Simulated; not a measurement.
# The cost of calculations on AlSi2H5F2

AlSi2H5F2 has 10 atoms, and is taken here as neutral and with spin multiplicity 1. A run at the r²SCAN-D4/def2-SVP level (107 basis functions) took 1.6 s, on 1 thread of an AMD EPYC 9R45 (Zen 5). Every run below took under ten seconds.

Neighbour distances include: Si–Si 2.34 Å, Al–Si 2.49 Å, Al–F 1.66 to 1.72 Å, Si–H 1.47 to 1.49 Å. Single points, computed with an electronic-structure code. Each one ran with 1 thread of an AMD EPYC 9R45 (Zen 5).
- r²SCAN-D4 (def2-SVP, 107 functions; no search from other starts): 1.6 s; energy −1023.61284 hartree, HOMO–LUMO gap 2.70 eV
- HF (STO-3G, 42 functions): 0.16 s; energy −1009.22226 hartree

No ratio is drawn from the two times, since the runs differ in settings.

The r²SCAN-D4/def2-SVP run was launched with `dft run input.yaml --threads 1 --pin off --max-ram 2610MiB --events-out events.jsonl --progress --plain --runs-dir runs`.

Times are wall-clock times, each measured once on a host shared with other jobs, which makes it rough. The program was a development build of December 2026, and later builds may differ in speed. Unless noted, its times include a search for a lower state from other starts. The results hold for the settings shown, and need not be converged.
